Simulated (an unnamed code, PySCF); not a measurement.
# The cost of calculations on CH9B4N3

CH9B4N3 (SMILES BN1BNBN(C)B1) has 17 atoms, and is taken here as neutral and with spin multiplicity 1. A run at the CCSD(T)/def2-SVP level (157 basis functions) took 47 s in the unnamed code, on 4 threads of an Arm Neoverse V1.

Neighbour distances include: C–N 1.47 Å, B–N 1.42 to 1.46 Å, N–H 1.01 Å, C–H 1.10 Å. Single points, run with the unnamed code. Each one ran with 4 threads of an Arm Neoverse V1.
- MP2 (def2-TZVPP, 374 functions; 8 frozen orbitals): 11 s; energy −306.74488 hartree, correlation energy −1.17144 hartree
- CCSD(T) (def2-SVP, 157 functions; 8 frozen orbitals): 47 s; energy −306.30165 hartree, correlation energy −1.06201 hartree

No cost ratio is given, since the runs differ in settings.

Another geometry was used too. Neighbour distances include: C–N 1.45 Å, B–N 1.41 to 1.45 Å, N–H 1.01 Å, C–H 1.09 Å. NMR calculation with field gradients, run with PySCF 2.14.0 (with in-house routines). Settings: pcSseg-1 (181 functions); density fitting; PBE0. Result: mean C shielding 144.8 ppm, mean H shielding 26.83 ppm, HOMO–LUMO gap 7.04 eV.

Another geometry was used too. Neighbour distances include: C–N 1.46 Å, B–N 1.41 to 1.44 Å, N–H 1.01 Å, C–H 1.09 Å. Single point, run with the unnamed code. Settings: def2-SVP (157 functions); no search from other starts. r²SCAN-D4 took 2.3 s on 4 threads of an Arm Neoverse V1. Result: energy −307.00849 hartree.

The CCSD(T)/def2-SVP run was launched with `dft run input.yaml --threads 4 --pin off --max-ram 7830MiB --events-out events.jsonl --progress --plain --runs-dir runs`.

Times are wall-clock times, each measured once on a shared host, where other jobs can slow it. The times of the unnamed code are those of a development build of December 2026. Unless noted, its times include a search for a lower state from other starts. Results belong to these settings; their convergence is not shown here.
